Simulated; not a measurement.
# AlSiH3O at 8 levels of theory: results, times and hardware

AlSiH3O has 6 atoms, and is taken here as neutral and with spin multiplicity 1. A run at the CCSD(T)/def2-TZVP level (123 basis functions) finished in 5.1 s, on 1 thread of an AMD EPYC 9R45 (Zen 5).

Neighbour distances: Si–O 1.56 Å, Al–O 1.92 Å, Si–H 1.48 Å, Al–H 1.65 Å. Single points, run with an electronic-structure code. Settings: def2-TZVP (123 functions). Each run used 1 thread of an AMD EPYC 9R45 (Zen 5).

| Method | Energy (hartree) | Correlation energy (hartree) | Wall time | Notes |
| --- | --- | --- | --- | --- |
| PBE | −608.59980 | – | 1.4 s |  |
| r²SCAN | −608.87008 | – | 2.5 s |  |
| HF | −607.46381 | – | 0.52 s |  |
| B3LYP | −609.01355 | – | 1.1 s |  |
| PBE0-D4 | −608.64074 | – | 1.2 s |  |
| ωB97M-V | −608.88973 | – | 4.5 s |  |
| MP2 | −607.88100 | −0.41719 | 1.1 s | 11 frozen orbitals |
| CCSD(T) | −607.93380 | −0.46999 | 5.1 s | 11 frozen orbitals |

No ratio to PBE is drawn for the higher levels, because of different settings or searches for a lower state. MP2 gives 89 % of the correlation energy of CCSD(T). The T1 diagnostic reaches 0.056, so coupled cluster is less dependable here than usual.

The CCSD(T) run was launched with `dft run run.yaml --threads 1 --pin off --max-ram 3480MiB --events-out events.jsonl --progress --plain --runs-dir runs`.

Times are wall-clock times, each measured once on a shared host, where other jobs can slow it. The times of the program are those of a development build of December 2026. Unless noted, its times include a search for a lower state from other starts. The results hold for the settings shown, and need not be converged.
